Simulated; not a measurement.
# The cost of calculations on GaAlSiH4O

GaAlSiH4O has 8 atoms, and is taken here as neutral and with spin multiplicity 1. A run at the r²SCAN-D4/def2-SVP level (102 basis functions) took 1.1 s, on 2 threads of an Intel Xeon 6975P-C (Granite Rapids).

Neighbour distances include: Ga–Si 2.83 Å, Ga–Al 2.89 Å, Ga–O 2.13 Å, Si–O 1.63 Å. Single points, run with an electronic-structure code. Each one ran with 2 threads of an Intel Xeon 6975P-C (Granite Rapids).

| Method | Basis | Energy (hartree) | HOMO–LUMO gap (eV) | Wall time | Notes |
| --- | --- | --- | --- | --- | --- |
| r²SCAN-D4 | def2-SVP (102 functions) | −2533.84371 | 2.66 | 1.1 s | no search from other starts |
| HF | STO-3G (45 functions) | −2501.58150 | – | 0.80 s |  |

No ratio is drawn from the two times, since the runs differ in settings.

The r²SCAN-D4/def2-SVP run was launched with `dft run input.yaml --threads 2 --pin off --max-ram 4350MiB --events-out events.jsonl --progress --plain --runs-dir runs`.

Times are wall-clock times, each measured once on a shared host, where other jobs can slow it. The times of the program are those of a development build of December 2026. Unless noted, its times include a search for a lower state from other starts. Results belong to these settings; their convergence is not shown here.
